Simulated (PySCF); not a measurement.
# How long does PBE0 take for C8H18ClO3V?

C8H18ClO3V (SMILES CC(C)(C)[O][V](=[O])([Cl])[O]C(C)(C)C) has 31 atoms, and is taken here as neutral and with spin multiplicity 1. An NMR calculation at the PBE0/pcSseg-1 level (346 basis functions) took 1.8 min in PySCF, on 2 threads of an Intel Xeon Platinum 8488C (Sapphire Rapids).

Neighbour distances include: V–Cl 2.18 Å, V–O 1.55 to 1.72 Å, C–O 1.43 Å, C–C 1.52 Å. NMR calculations, run with PySCF 2.14.0 (with in-house routines). Settings: pcSseg-1 (346 functions); density fitting. Each run used 2 threads of an Intel Xeon Platinum 8488C (Sapphire Rapids).
- PBE0 (also field gradients and a triplet excitation): 1.8 min; mean C shielding 138.1 ppm, mean H shielding 29.69 ppm, HOMO–LUMO gap 5.89 eV
- mPW1PW91: 89 s; mean C shielding 137.3 ppm, mean H shielding 29.74 ppm, HOMO–LUMO gap 5.88 eV

No cost ratio is given, since the runs differ in settings.

Each time is the wall time of a single run on a shared host, where other jobs can slow it. Results belong to these settings; their convergence is not shown here.
